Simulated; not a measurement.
# C2H6CuN: results and run times by method

C2H6CuN has 10 atoms, and is taken here with a charge of +1 and with spin multiplicity 2. A run at the PBE0-D4/def2-TZVP level (174 basis functions) needed 4.0 s, on 4 threads of an Arm Neoverse V2, building on an earlier run. Every run below took under ten seconds.

Neighbour distances include: Cu–N 1.78 Å, Cu–C 2.01 Å, C–C 1.38 Å, N–H 1.01 Å. Single points, computed with an electronic-structure code. Settings: def2-TZVP (174 functions); unrestricted; no search from other starts; started from an earlier run. Hardware for each run: 4 threads of an Arm Neoverse V2.

| Method | Energy (hartree) | Wall time |
| --- | --- | --- |
| PBE-D4 | −1774.45865 | 2.8 s |
| r²SCAN-D4 | −1774.78679 | 6.5 s |
| PBE0-D4 | −1774.46402 | 4.0 s |

No ratio to PBE-D4 is drawn for r²SCAN-D4 or PBE0-D4, because of a start from an earlier run.

The PBE0-D4 run was launched with `dft run in.yaml --threads 4 --pin off --events-out ev --progress --plain --max-ram 3916MiB`.

Times are wall-clock times, each measured once on a host shared with other jobs, which makes it rough. The times of the program are those of a development build of December 2026. The results hold for the settings shown, and need not be converged.
